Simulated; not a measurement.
# The cost of calculations on C6H5CoO3

C6H5CoO3 has 15 atoms, and is taken here with a charge of −1 and with spin multiplicity 2. A run at the PBE0-D4/def2-SVP level (182 basis functions) took 11 s, on 4 threads of an AMD EPYC 7B13 (Zen 3). Every run below took under a minute.

Neighbour distances: Co–C 1.76 to 2.09 Å, C–O 1.15 Å, C–C 1.42 Å, C–H 1.09 Å. Single points, run with an electronic-structure code. Settings: def2-SVP (182 functions); unrestricted; no search from other starts. Hardware for each run: 4 threads of an AMD EPYC 7B13 (Zen 3).

| Method | Energy (hartree) | Wall time | Notes |
| --- | --- | --- | --- |
| PBE-D4 | −1838.92052 | 6.0 s | started from an earlier run |
| r²SCAN-D4 | −1839.39261 | 14 s | started from an earlier run |
| PBE0-D4 | −1838.85545 | 11 s |  |

No ratio to PBE-D4 is drawn for r²SCAN-D4 or PBE0-D4, because of different settings or a start from an earlier run. The highest filled level lies above zero in at least one run, where the extra charge is then held only by the finite basis.

The PBE0-D4 run was launched with `dft run in.yaml --threads 4 --pin off --events-out ev --progress --plain --max-ram 4787MiB`.

Times are wall-clock times, each measured once on a shared host, where other jobs can slow it. The times of the program are those of a development build of December 2026. Results belong to these settings; their convergence is not shown here.
